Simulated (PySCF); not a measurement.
# The cost of calculations on C2H6LaO2

C2H6LaO2 has 11 atoms, and is taken here with a charge of +1 and with spin multiplicity 1. A run at the TPSSh level (118 basis functions) took 12 s in PySCF, on 2 threads of an Arm Neoverse V2, building on an earlier run.

Neighbour distances: La–O 2.09 Å, La–C 3.48 Å, C–O 1.40 Å, C–H 1.10 Å. Single points with forces, run with PySCF 2.14.0. Settings: La def2-SVP with ECP46, O def2-SVP, C def2-SVP, H def2-SVP (118 functions); density fitting; started from an earlier run. Each one ran with 2 threads of an Arm Neoverse V2.
- M06-L: 12 s; energy −261.52859 hartree, HOMO–LUMO gap 4.31 eV
- TPSSh: 12 s; energy −261.58151 hartree, HOMO–LUMO gap 4.48 eV

No cost ratio is given, because of a start from an earlier run.

The TPSSh run was launched with `OMP_NUM_THREADS=2 python run.py`.

Each time is the wall time of a single run on a shared host, where other jobs can slow it. Results belong to these settings; their convergence is not shown here.
